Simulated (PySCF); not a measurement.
# Timings for C5H12OSi2: mPW1PW91 and PBE0

C5H12OSi2 (SMILES CC1=CC[SiH](O[SiH3])C1) has 20 atoms, and is taken here as neutral and with spin multiplicity 1. An NMR calculation at the PBE0/pcSseg-1 level (210 basis functions) took 37 s in PySCF, on 1 thread of an Arm Neoverse V2. Every run below took under a minute.

Neighbour distances include: Si–O 1.66 to 1.67 Å, Si–C 1.88 to 1.89 Å, C–C 1.35 to 1.51 Å, Si–H 1.49 to 1.50 Å. NMR calculations, computed with PySCF 2.14.0 (with in-house routines). Settings: pcSseg-1 (210 functions); density fitting. Each run used 1 thread of an Arm Neoverse V2.

| Method | Mean C shielding (ppm) | Mean H shielding (ppm) | HOMO–LUMO gap (eV) | Wall time | Notes |
| --- | --- | --- | --- | --- | --- |
| PBE0 | 114.2 | 28.12 | 7.23 | 37 s | continuum solvent, dichloromethane |
| mPW1PW91 | 113.2 | 28.25 | 7.27 | 37 s |  |

No cost ratio is given, since the runs differ in settings.

Times are wall-clock times, each measured once on a host shared with other jobs, which makes it rough. Results belong to these settings; their convergence is not shown here.
